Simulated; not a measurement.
# How long does PBE0 take for C4H8CuFS?

C4H8CuFS has 15 atoms, and is taken here as neutral and with spin multiplicity 3, which need not be its ground state. A run at the PBE0-D4/def2-TZVP level (285 basis functions) took 97 s, on 4 threads of an Arm Neoverse V1.

Neighbour distances include: Cu–S 2.15 Å, Cu–F 1.75 Å, C–S 1.86 to 1.88 Å, C–C 1.52 to 1.53 Å. Single points, run with an electronic-structure code. Settings: def2-TZVP (285 functions); unrestricted; no search from other starts. Hardware for each run: 4 threads of an Arm Neoverse V1.

| Method | Energy (hartree) | Wall time | Notes |
| --- | --- | --- | --- |
| PBE-D4 | −2295.11558 | 25 s | started from an earlier run |
| r²SCAN-D4 | −2295.65136 | 60 s | started from an earlier run |
| PBE0-D4 | −2295.15840 | 97 s |  |

No ratio to PBE-D4 is drawn for r²SCAN-D4 or PBE0-D4, because of different settings or a start from an earlier run.

The PBE0-D4 run was launched with `dft run in.yaml --threads 4 --pin off --events-out ev --progress --plain --max-ram 4787MiB`.

Each time is the wall time of a single run on a shared host, where other jobs can slow it. The program was a development build of December 2026, and later builds may differ in speed. Results belong to these settings; their convergence is not shown here.
